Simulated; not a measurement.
# C4HSi: results and run times by method

C4HSi (SMILES C#CC#C[Si]) has 6 atoms, and is taken here as neutral and with spin multiplicity 2. A geometry optimisation at the MP2/def2-TZVPP level (180 basis functions) took 3.2 min, on 2 threads of an Arm Neoverse V2.

Neighbour distances at the start: Si–C 1.78 Å, C–C 1.24 to 1.35 Å, C–H 1.08 Å. Geometry optimisations, run with an electronic-structure code. Settings: unrestricted.

| Method | Basis | Energy (hartree) | Dipole (D) | Wall time | Hardware | Notes |
| --- | --- | --- | --- | --- | --- | --- |
| LDA | def2-SVP (79 functions) | −439.55311 | 1.33 | 8.8 s | 2 threads, Arm Neoverse V2 |  |
| r²SCAN-D4 | def2-TZVPP (180 functions) | −442.27020 | 1.40 | 62 s | 4 threads, Arm Neoverse N1 |  |
| HF | 6-31G* (81 functions) | −440.80273 | 1.66 | 15 s | 2 threads, Arm Neoverse V2 |  |
| B3LYP-D4 | def2-TZVPP (180 functions) | −442.42133 | 1.05 | 41 s | 4 threads, Arm Neoverse N1 |  |
| PBE0-D4 | def2-TZVPP (180 functions) | −442.07504 | 1.18 | 49 s | 2 threads, Arm Neoverse V2 |  |
| B2PLYP | def2-TZVPP (180 functions) | −442.13886 | – | 1.8 min | 4 threads, Intel Xeon at 2.7 GHz | 9 frozen orbitals |

No ratio to LDA/def2-SVP is drawn for the higher levels, since the runs differ in hardware or settings. ⟨S²⟩ of the unrestricted determinant reaches 1.61, against 0.75 for a pure spin state.

Neighbour distances at the start: Si–C 1.77 Å, C–C 1.21 to 1.34 Å, C–H 1.06 Å. Geometry optimisation, computed with an electronic-structure code. Settings: def2-TZVPP (180 functions); unrestricted. MP2 (9 frozen orbitals) took 3.2 min on 2 threads of an Arm Neoverse V2. Result: energy −441.50440 hartree, correlation energy −0.63342 hartree.

⟨S²⟩ of the unrestricted determinant reaches 0.95, against 0.75 for a pure spin state.

The MP2/def2-TZVPP run was launched with `dft run input.yaml --threads 2 --pin off --max-ram 5120MiB --backend cpu --events-out ev --progress --plain --runs-dir out`.

Each time is the wall time of a single run on a shared host, where other jobs can slow it. The times of the program are those of a development build of December 2026. Unless noted, its times include a search for a lower state from other starts. Results belong to these settings; their convergence is not shown here.
